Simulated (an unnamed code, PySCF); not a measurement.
# Timings for C3H6BrGeN: r²SCAN and more

C3H6BrGeN (SMILES [NH2][GeH]([Br])[CH]1C=C1) has 12 atoms, and is taken here as neutral and with spin multiplicity 1.

Neighbour distances include: Ge–Br 2.33 Å, Ge–N 1.81 Å, Ge–C 1.98 Å, C–C 1.29 to 1.51 Å. Single points, computed with the unnamed code. Each run used 4 threads of an Arm Neoverse V2.

| Method | Basis | Energy (hartree) | Wall time | Notes |
| --- | --- | --- | --- | --- |
| r²SCAN-D4 | def2-SVP (150 functions) | −4822.98837 | 1.6 s | no search from other starts |
| HF | STO-3G (62 functions) | −4765.82309 | 0.26 s |  |

No cost ratio is given, since the runs differ in settings.

Another geometry was used too. Neighbour distances include: Ge–Br 2.29 Å, Ge–N 1.82 Å, Ge–C 1.97 Å, C–C 1.29 to 1.51 Å. NMR calculation with field gradients, computed with PySCF 2.14.0 (with in-house routines). Settings: pcSseg-1 (180 functions); density fitting; PBE0. Result: mean C shielding 102.0 ppm, mean H shielding 27.83 ppm, HOMO–LUMO gap 6.48 eV.

The r²SCAN-D4/def2-SVP run was launched with `dft run input.yaml --threads 4 --pin off --max-ram 7830MiB --events-out events.jsonl --progress --plain --runs-dir runs`.

Times are wall-clock times, each measured once on a host shared with other jobs, which makes it rough. The times of the unnamed code are those of a development build of December 2026. Unless noted, its times include a search for a lower state from other starts. The results hold for the settings shown, and need not be converged.
